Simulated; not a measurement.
# What PBE and r²SCAN cost for B2Sn2SiN2

The system is a crystal of composition B2Sn2SiN2. A run at the r²SCAN level (7 atoms, 12×12×4 k mesh) needed 55 s, on 1 thread of an Intel Xeon at 2.5 GHz (Skylake/Cascade Lake).

Cell: 7 atoms, space group P-3m1, edges of 2.994, 2.994 and 11.430 Å, angles of 90°, 90° and 120°, 12.68 Å³ per atom. Single points with forces and stress, computed with an electronic-structure code. Settings: no spin polarisation. Each one ran with 1 thread of an Intel Xeon at 2.5 GHz (Skylake/Cascade Lake).

| Method | Basis | k mesh | Gap (eV) | Pressure (GPa) | Largest force (eV/Å) | Wall time |
| --- | --- | --- | --- | --- | --- | --- |
| PBE | PAW, 420 eV | 12×12×2 | none | −0.1 | 0.113 | 15 s |
| r²SCAN | PAW, 500 eV | 12×12×4 | none | −3.3 | 0.299 | 55 s |

No cost ratio is given, since the runs differ in settings.

The r²SCAN run was launched with `dft run input.yaml --threads 1 --pin off --max-ram 2560MiB --backend cpu --events-out ev --progress --plain --runs-dir out`.

Times are wall-clock times, each measured once on a shared host, where other jobs can slow it. The times of the program are those of a development build of December 2026. Results belong to these settings; their convergence is not shown here.
